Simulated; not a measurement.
# How long does r²SCAN take for CH3ClGeSi?

CH3ClGeSi has 7 atoms, and is taken here as neutral and with spin multiplicity 1. A run at the r²SCAN-D4/def2-SVP level (97 basis functions) took 2.3 s, on 2 threads of an Arm Neoverse V1.

Neighbour distances include: Ge–Si 2.89 Å, Ge–C 2.04 Å, Si–Cl 2.07 Å, Si–C 1.90 Å. Single points, run with an electronic-structure code. Hardware for each run: 2 threads of an Arm Neoverse V1.

| Method | Basis | Energy (hartree) | Wall time | Notes |
| --- | --- | --- | --- | --- |
| r²SCAN-D4 | def2-SVP (97 functions) | −2865.95806 | 2.3 s | no search from other starts |
| HF | STO-3G (44 functions) | −2831.03836 | 0.30 s |  |

No cost ratio is given, since the runs differ in settings.

The r²SCAN-D4/def2-SVP run was launched with `dft run input.yaml --threads 2 --pin off --max-ram 4350MiB --events-out events.jsonl --progress --plain --runs-dir runs`.

Each time is the wall time of a single run on a host shared with other jobs, which makes it rough. The times of the program are those of a development build of December 2026. Unless noted, its times include a search for a lower state from other starts. The results hold for the settings shown, and need not be converged.
